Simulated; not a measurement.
# GeSiH2OCl: results and run times by method

GeSiH2OCl has 6 atoms, and is taken here as neutral and with spin multiplicity 2. A run at the CCSD(T)/def2-SVP level (92 basis functions) finished in 26 s, on 1 thread of an Arm Neoverse V2. Every run below took under a minute.

Neighbour distances: Ge–Cl 2.22 Å, Ge–O 1.78 Å, Si–O 1.68 Å, Si–H 1.50 Å. Single points, computed with an electronic-structure code. Settings: def2-SVP (92 functions); unrestricted. Each one ran with 1 thread of an Arm Neoverse V2.

| Method | Energy (hartree) | Correlation energy (hartree) | Wall time | Notes |
| --- | --- | --- | --- | --- |
| PBE | −2901.88915 | – | 4.2 s |  |
| HF | −2899.33361 | – | 4.5 s |  |
| B3LYP | −2902.69947 | – | 4.8 s |  |
| ωB97M-V | −2902.44171 | – | 22 s |  |
| MP2 | −2899.93430 | −0.60069 | 3.6 s | 20 frozen orbitals |
| CCSD(T) | −2899.97997 | −0.64636 | 26 s | 20 frozen orbitals |

No ratio to PBE is drawn for the higher levels, because of different settings or searches for a lower state. MP2 gives 93 % of the correlation energy of CCSD(T).

The CCSD(T) run was launched with `dft run input.yaml --threads 1 --pin off --max-ram 3480MiB --events-out events.jsonl --progress --plain --runs-dir runs`.

Each time is the wall time of a single run on a host shared with other jobs, which makes it rough. The times of the program are those of a development build of December 2026. Unless noted, its times include a search for a lower state from other starts. Results belong to these settings; their convergence is not shown here.
